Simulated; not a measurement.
# The cost of calculations on C2CuO2

C2CuO2 has 5 atoms, and is taken here with a charge of +1 and with spin multiplicity 3, which need not be its ground state. A run at the PBE0-D4/def2-TZVP level (169 basis functions) took 19 s, on 4 threads of an Arm Neoverse V1. Every run below took under a minute.

Neighbour distances: Cu–C 1.93 Å, C–O 1.12 Å. Single points, computed with an electronic-structure code. Settings: def2-TZVP (169 functions); unrestricted; no search from other starts. Each one ran with 4 threads of an Arm Neoverse V1.

| Method | Energy (hartree) | Wall time | Notes |
| --- | --- | --- | --- |
| PBE-D4 | −1866.38732 | 10 s | started from an earlier run |
| r²SCAN-D4 | −1866.74779 | 23 s | started from an earlier run |
| PBE0-D4 | −1866.37379 | 19 s |  |

No ratio to PBE-D4 is drawn for r²SCAN-D4 or PBE0-D4, because of different settings or a start from an earlier run.

The PBE0-D4 run was launched with `dft run in.yaml --threads 4 --pin off --events-out ev --progress --plain --max-ram 3916MiB`.

Each time is the wall time of a single run on a shared host, where other jobs can slow it. The times of the program are those of a development build of December 2026. Results belong to these settings; their convergence is not shown here.
